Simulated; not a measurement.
# Timings for Mg2: PBE, RPA@PBE and more

Mg2 has 2 atoms, and is taken here as neutral and with spin multiplicity 5, which need not be its ground state. A run at the RPA@PBE/aug-cc-pVTZ level (100 basis functions) needed 4.8 s, on 1 thread of an AMD EPYC 9B45 (Zen 5).

Neighbour distances: Mg–Mg 2.71 Å. Single points, computed with an electronic-structure code. Settings: unrestricted. Each run used 1 thread of an AMD EPYC 9B45 (Zen 5).

| Method | Basis | Energy (hartree) | Correlation energy (hartree) | Wall time | Notes |
| --- | --- | --- | --- | --- | --- |
| PBE | aug-cc-pVTZ (100 functions) | −399.74308 | – | 2.6 s |  |
| r²SCAN | aug-cc-pVTZ (100 functions) | −399.94841 | – | 4.8 s | also forces |
| HF | aug-cc-pVTZ (100 functions) | −399.11081 | – | 3.6 s |  |
| B3LYP | aug-cc-pVTZ (100 functions) | −400.01740 | – | 4.5 s |  |
| r²SCAN0 | aug-cc-pVTZ (100 functions) | −399.93522 | – | 7.5 s |  |
| r²SCANh | aug-cc-pVTZ (100 functions) | −399.94305 | – | 4.7 s |  |
| B2PLYP | aug-cc-pVTZ (100 functions) | −399.74884 | – | 11 s | 10 frozen orbitals |
| MP2 | def2-SVP (36 functions) | −398.97765 | −0.02394 | 0.33 s | 2 frozen orbitals; also forces |
| RPA@PBE | aug-cc-pVTZ (100 functions) | −399.19942 | −0.10261 | 4.8 s | 10 frozen orbitals |

No ratio to PBE/aug-cc-pVTZ is drawn for the higher levels, because of different settings or searches for a lower state.

The RPA@PBE/aug-cc-pVTZ run was launched with `dft run in.yaml --threads 1 --pin off --events-out ev --progress --plain --max-ram 2393MiB`.

Times are wall-clock times, each measured once on a shared host, where other jobs can slow it. The program was a development build of December 2026, and later builds may differ in speed. Unless noted, its times include a search for a lower state from other starts. Results belong to these settings; their convergence is not shown here.
